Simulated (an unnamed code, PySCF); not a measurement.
# C4H9B: results and run times by method

C4H9B (SMILES BC(C)C=C) has 14 atoms, and is taken here as neutral and with spin multiplicity 1. An NMR calculation at the PBE0/pcSseg-1 level (130 basis functions) took 11 s in PySCF, on 1 thread of an Arm Neoverse V1.

Neighbour distances: C–C 1.33 to 1.52 Å, B–C 1.57 Å, C–H 1.08 to 1.09 Å, B–H 1.17 Å. NMR calculations with field gradients, computed with PySCF 2.14.0 (with in-house routines). Settings: density fitting. Hardware for each run: 1 thread of an Arm Neoverse V1.
- PBE0 (pcSseg-1, 130 functions): 11 s; mean C shielding 103.2 ppm, mean H shielding 27.95 ppm, HOMO–LUMO gap 6.34 eV
- WP04 (pcSseg-0, 63 functions; continuum solvent, acetonitrile): 5.3 s; mean C shielding 99.6 ppm, mean H shielding 29.62 ppm, HOMO–LUMO gap 5.63 eV

No ratio is drawn from the two times, since the runs differ in settings.

Neighbour distances at the start: C–C 1.35 to 1.53 Å, B–C 1.57 Å, C–H 1.04 to 1.14 Å, B–H 1.14 to 1.26 Å. Geometry optimisation, computed with the unnamed code. Settings: def2-SVP (115 functions), PBE-D4. Result: energy −182.25859 hartree, dipole 2.03 D.

Each time is the wall time of a single run on a host shared with other jobs, which makes it rough. The results hold for the settings shown, and need not be converged.
